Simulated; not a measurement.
# C4H8BClO2 at 3 levels of theory: results, times and hardware

C4H8BClO2 (SMILES CC1CCOB(Cl)O1) has 16 atoms, and is taken here as neutral and with spin multiplicity 1. A run at the CCSD(T)/def2-SVP level (156 basis functions) took 40 s, on 4 threads of an Intel Xeon Platinum 8375C (Ice Lake). Every run below took under a minute.

Neighbour distances include: B–Cl 1.77 Å, C–O 1.42 to 1.44 Å, B–O 1.35 to 1.36 Å, C–C 1.52 to 1.53 Å. Single points, run with an electronic-structure code. Hardware for each run: 4 threads of an Intel Xeon Platinum 8375C (Ice Lake).

| Method | Basis | Energy (hartree) | Correlation energy (hartree) | Wall time | Notes |
| --- | --- | --- | --- | --- | --- |
| MP2 | def2-TZVPP (371 functions) | −791.76007 | −1.42305 | 14 s | 12 frozen orbitals |
| CCSD(T) | def2-SVP (156 functions) | −791.03701 | −1.23264 | 40 s | 12 frozen orbitals |

No cost ratio is given, since the runs differ in settings.

Another geometry was used too. Neighbour distances include: B–Cl 1.73 Å, C–O 1.42 to 1.43 Å, B–O 1.35 Å, C–C 1.52 to 1.53 Å. Single point, computed with an electronic-structure code. Settings: def2-SVP (156 functions); no search from other starts. r²SCAN-D4 took 2.3 s on 4 threads of an Intel Xeon Platinum 8375C (Ice Lake). Result: energy −792.28582 hartree.

The CCSD(T)/def2-SVP run was launched with `dft run input.yaml --threads 4 --pin off --max-ram 7830MiB --events-out events.jsonl --progress --plain --runs-dir runs`.

Times are wall-clock times, each measured once on a shared host, where other jobs can slow it. The program was a development build of December 2026, and later builds may differ in speed. Unless noted, its times include a search for a lower state from other starts. Results belong to these settings; their convergence is not shown here.
